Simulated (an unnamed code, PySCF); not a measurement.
The cost of calculations on C5H4O2

C5H4O2 (SMILES O=Cc1ccco1) has 11 atoms, and is taken here as neutral and with spin multiplicity 1. A run at the CCSD(T)/def2-TZVPP level (273 basis functions) took 7.3 min in the unnamed code, on 4 threads of an Arm Neoverse V1.

Neighbour distances: C–O 1.21 to 1.36 Å, C–C 1.36 to 1.45 Å, C–H 1.08 to 1.11 Å. Single points, run with the unnamed code.

Method      Basis                        Energy (hartree)  Correlation energy (hartree)  HOMO–LUMO gap (eV)  Dipole (D)  Wall time  Hardware                                            Notes
LDA         def2-TZVPP (273 functions)   −340.66389        –                             3.08                –           1.8 s      4 threads, Arm Neoverse V1
revPBE-D4   def2-TZVPP (273 functions)   −343.42616        –                             3.22                –           2.8 s      4 threads, Arm Neoverse V1
B97M-V      def2-TZVPP (273 functions)   −343.45381        –                             3.89                –           13 s       4 threads, Arm Neoverse V1
r²SCAN-D4   def2-TZVPP (273 functions)   −343.30743        –                             3.63                3.72        7.0 s      4 threads, Arm Neoverse V1                          also forces
HSE06-D4    def2-TZVPP (273 functions)   −343.08843        –                             4.67                –           4.3 s      4 threads, Arm Neoverse V1
PBE0-D4     def2-TZVPP (273 functions)   −343.10592        –                             5.43                –           4.0 s      4 threads, Arm Neoverse V1
r²SCAN0-D4  def2-TZVPP (273 functions)   −343.25597        –                             5.60                –           7.5 s      4 threads, Arm Neoverse V1
B2PLYP      def2-TZVPP (273 functions)   −343.22467        –                             –                   –           9.0 s      4 threads, Arm Neoverse V1                          7 frozen orbitals
MP2         def2-QZVPP (519 functions)   −342.82959        −1.32502                      –                   –           51 s       4 threads, Arm Neoverse V1                          7 frozen orbitals
RPA@PBE     def2-TZVPP (273 functions)   −343.32898        −1.91235                      –                   –           8.5 s      4 threads, Arm Neoverse V1                          7 frozen orbitals
CCSD(T)     cc-pV(T+d)Z (266 functions)  −342.79372        −1.31684                      –                   –           9.6 s      1 × NVIDIA H100 + 2 threads, AMD EPYC 7R13 (Zen 3)  7 frozen orbitals
CCSD(T)     def2-TZVPP (273 functions)   −342.80273        −1.31284                      –                   –           7.3 min    4 threads, Arm Neoverse V1                          7 frozen orbitals

On like hardware and at like settings, B2PLYP/def2-TZVPP took about 5.1 times as long as LDA/def2-TZVPP, RPA@PBE/def2-TZVPP about 4.8 times and CCSD(T)/def2-TZVPP about 250 times. No ratio to LDA/def2-TZVPP is drawn for r²SCAN-D4/def2-TZVPP, MP2/def2-QZVPP or CCSD(T)/cc-pV(T+d)Z, since the runs differ in hardware or settings.

Neighbour distances: C–O 1.21 to 1.36 Å, C–C 1.36 to 1.45 Å, C–H 1.08 to 1.11 Å. NMR calculations, computed with PySCF 2.14.0 (with in-house routines). Settings: pcSseg-2 (308 functions); density fitting. Hardware for each run: 2 threads of an AMD EPYC.

Method   Mean C shielding (ppm)  Mean H shielding (ppm)  HOMO–LUMO gap (eV)
KT3      44.3                    23.66                   3.44
ωB97X-D  33.4                    23.54                   8.92

The CCSD(T)/def2-TZVPP run was launched with:
    dft run in.yaml --threads 4 --pin off --events-out ev --progress --plain --max-ram 10444MiB

Times are wall-clock times, each measured once on a host shared with other jobs, which makes it rough. Other jobs may have used the GPU too. The unnamed code was a development build of December 2026, and later builds may differ in speed. Unless noted, its times include a search for a lower state from other starts. The results hold for the settings shown, and need not be converged.
